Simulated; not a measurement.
# How long does PBE0 take for CH8AlSbSi?

CH8AlSbSi (SMILES [CH3][AlH][SiH2][SbH2]) has 12 atoms, and is taken here as neutral and with spin multiplicity 1. A geometry optimisation at the PBE0-D4/def2-SVP level (116 basis functions) took 2.0 min, on 2 threads of an Intel Xeon Platinum 8375C (Ice Lake).

Neighbour distances at the start include: Si–Sb 2.55 Å, Al–Si 2.33 Å, Al–C 1.96 Å, Sb–H 1.78 to 1.85 Å. Geometry optimisations, run with an electronic-structure code. Settings: def2-SVP (116 functions); core potential.
- PBE-D4: 34 s on 4 threads of an Arm Neoverse V1; energy −814.52828 hartree, dipole 1.06 D
- PBE0-D4: 2.0 min on 2 threads of an Intel Xeon Platinum 8375C (Ice Lake); energy −814.60682 hartree, dipole 0.97 D

No cost ratio is given, since the runs differ in hardware and settings.

The PBE0-D4 run was launched with `dft run input.yaml --threads 2 --pin off --max-ram 3072MiB --backend cpu --events-out ev --progress --plain --runs-dir out`.

Times are wall-clock times, each measured once on a host shared with other jobs, which makes it rough. The program was a development build of December 2026, and later builds may differ in speed. Unless noted, its times include a search for a lower state from other starts. Results belong to these settings; their convergence is not shown here.
